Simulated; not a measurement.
B4As4H14: results and run times by method

B4As4H14 has 22 atoms, and is taken here as neutral and with spin multiplicity 1. A run at the RPA@PBE/def2-SVP level (254 basis functions) took 11 s, on 4 threads of an Intel Xeon 6975P-C (Granite Rapids), building on an earlier run. Every run below took under a minute.

Neighbour distances: B–As 2.06 to 2.07 Å, As–H 1.51 Å, B–H 1.21 Å. Single points, run with an electronic-structure code. Settings: no search from other starts. Hardware for each run: 4 threads of an Intel Xeon 6975P-C (Granite Rapids).

Method     Basis                      Energy (hartree)  Correlation energy (hartree)  HOMO–LUMO gap (eV)  Wall time  Notes
PBE-D4     def2-SVP (254 functions)   −9048.66797       –                             4.86                3.0 s      started from an earlier run
r²SCAN-D4  def2-TZVP (400 functions)  −9051.29535       –                             5.26                11 s       started from an earlier run
HF         STO-3G (106 functions)     −8942.96434       –                             17.15               0.80 s
PBE0-D4    def2-SVP (254 functions)   −9048.98371       –                             6.79                6.5 s      started from an earlier run
ωB97M-V    6-31G (172 functions)      −9049.28173       –                             –                   20 s       unrestricted
MP2        def2-SVP (254 functions)   −9043.88166       −1.38954                      –                   8.0 s      40 frozen orbitals; started from an earlier run
RPA@PBE    def2-SVP (254 functions)   −9044.59812       −2.20881                      –                   11 s       40 frozen orbitals; started from an earlier run

No ratio to PBE-D4/def2-SVP is drawn for the higher levels, because of different settings or a start from an earlier run.

The RPA@PBE/def2-SVP run was launched with:
    dft run in.yaml --threads 4 --pin off --events-out ev --progress --plain --max-ram 6963MiB

Times are wall-clock times, each measured once on a host shared with other jobs, which makes it rough. The times of the program are those of a development build of December 2026. The results hold for the settings shown, and need not be converged.
